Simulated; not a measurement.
WH4O5 at 2 levels of theory: results, times and hardware

WH4O5 has 10 atoms, and is taken here with a charge of +1 and with spin multiplicity 2. A run at the B2PLYP/def2-TZVP level (219 basis functions) finished in 3.2 min, on 4 threads of an Arm Neoverse V1. Every run below took under five minutes.

Neighbour distances: W–O 1.69 to 1.93 Å, O–H 0.96 to 0.97 Å. Single point, computed with an electronic-structure code. Settings: def2-SVPD (182 functions); unrestricted; core potential. PBE0 took 53 s on 2 threads of an Arm Neoverse V1. Result: energy −444.74310 hartree.

Another geometry was used too. Neighbour distances: W–O 1.69 to 1.93 Å, O–H 0.96 Å. Single point with forces, run with an electronic-structure code. Settings: def2-TZVP (219 functions); unrestricted; core potential. B2PLYP (5 frozen orbitals) took 3.2 min on 4 threads of an Arm Neoverse V1. Result: energy −445.22298 hartree.

The B2PLYP/def2-TZVP run was launched with:
    dft run in.yaml --threads 4 --pin off --events-out ev --progress --plain --max-ram 11315MiB

Each time is the wall time of a single run on a host shared with other jobs, which makes it rough. The program was a development build of December 2026, and later builds may differ in speed. Unless noted, its times include a search for a lower state from other starts. The results hold for the settings shown, and need not be converged.
